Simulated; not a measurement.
# How long does HSE06 take for Ta7RuO20?

The system is a supercell of composition Ta7RuO20 with a charge of −1 per cell. A run at the HSE06 level (28 atoms, 1×1×1 shifted k mesh) needed 8.6 s, on one NVIDIA H100 GPU and 2 threads of an AMD EPYC 7R13 (Zen 3), building on an earlier run.

Cell: 28 atoms, edges of 12.505, 6.727 and 13.272 Å, angles of 68.6°, 30.1° and 81.3°, 17.42 Å³ per atom. Single points with forces, run with an electronic-structure code. Settings: a 1×1×1 shifted k mesh; no spin polarisation. Hardware for each run: one NVIDIA H100 GPU and 2 threads of an AMD EPYC 7R13 (Zen 3).

| Method | Basis | Gap (eV) | Largest force (eV/Å) | Wall time | Notes |
| --- | --- | --- | --- | --- | --- |
| PBEsol | PAW (an earlier set), 550 eV | 0.42 | 0.028 | 3.2 s |  |
| r²SCAN | PAW (an earlier set), 500 eV | 0.74 | 0.577 | 3.9 s |  |
| HSE06 | PAW (an earlier set), 420 eV | 2.21 | 0.955 | 8.6 s | started from an earlier run; also populations and analysis of states |

No ratio to PBEsol is drawn for r²SCAN or HSE06, since the runs differ in settings.

Times are wall-clock times, each measured once on a shared host, where other jobs can slow it. Other jobs may have used the GPU too. The program was a development build of December 2026, and later builds may differ in speed. Gaps lie between the cell's highest filled and lowest empty level on the k mesh. The 1×1×1 mesh is coarse, and a denser one would cost more. The results hold for the settings shown, and need not be converged.
